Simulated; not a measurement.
# C2H4GeS: results and run times by method

C2H4GeS (SMILES C1=[CH][GeH2][S]1) has 8 atoms, and is taken here as neutral and with spin multiplicity 1. A run at the CCSD(T)/def2-TZVPP level (208 basis functions) needed 3.0 min, on 2 threads of an Intel Xeon Platinum 8259CL (Cascade Lake).

Neighbour distances include: Ge–S 2.27 Å, Ge–C 1.93 Å, C–S 1.77 Å, C–C 1.34 Å. Single points, run with an electronic-structure code. Each run used 2 threads of an Intel Xeon Platinum 8259CL (Cascade Lake).

| Method | Basis | Energy (hartree) | Correlation energy (hartree) | HOMO–LUMO gap (eV) | Dipole (D) | Wall time | Notes |
| --- | --- | --- | --- | --- | --- | --- | --- |
| LDA | def2-TZVPP (208 functions) | −2548.56887 | – | 3.83 | – | 3.2 s |  |
| revPBE-D4 | def2-TZVPP (208 functions) | −2553.59688 | – | 3.96 | – | 5.5 s |  |
| B97M-V | def2-TZVPP (208 functions) | −2553.34422 | – | 4.41 | – | 23 s |  |
| r²SCAN-D4 | def2-TZVPP (208 functions) | −2553.74590 | – | 4.31 | 1.59 | 14 s | also forces |
| HSE06-D4 | def2-TZVPP (208 functions) | −2553.32645 | – | 5.12 | – | 13 s |  |
| LC-ωPBE | def2-TZVPP (208 functions) | −2553.37986 | – | 10.67 | – | 9.0 s |  |
| PBE0-D4 | def2-TZVPP (208 functions) | −2553.33815 | – | 5.89 | – | 11 s |  |
| PBE-QIDH | def2-TZVPP (208 functions) | −2552.90547 | – | – | – | 20 s | 16 frozen orbitals |
| MP2 | def2-QZVPP (393 functions) | −2552.07297 | −1.04271 | – | – | 57 s | 16 frozen orbitals |
| RPA@PBE | def2-TZVPP (208 functions) | −2552.11688 | −1.20579 | – | – | 11 s | 16 frozen orbitals |
| CCSD(T) | def2-TZVPP (208 functions) | −2551.78452 | −0.81062 | – | – | 3.0 min | 16 frozen orbitals |

With matching settings and hardware, PBE-QIDH/def2-TZVPP took about 6.1 times as long as LDA/def2-TZVPP, RPA@PBE/def2-TZVPP about 3.3 times and CCSD(T)/def2-TZVPP about 57 times. No ratio to LDA/def2-TZVPP is drawn for r²SCAN-D4/def2-TZVPP or MP2/def2-QZVPP, since the runs differ in settings.

The CCSD(T)/def2-TZVPP run was launched with `dft run in.yaml --threads 2 --pin off --events-out ev --progress --plain --max-ram 4352MiB`.

Times are wall-clock times, each measured once on a host shared with other jobs, which makes it rough. The program was a development build of December 2026, and later builds may differ in speed. Unless noted, its times include a search for a lower state from other starts. Results belong to these settings; their convergence is not shown here.
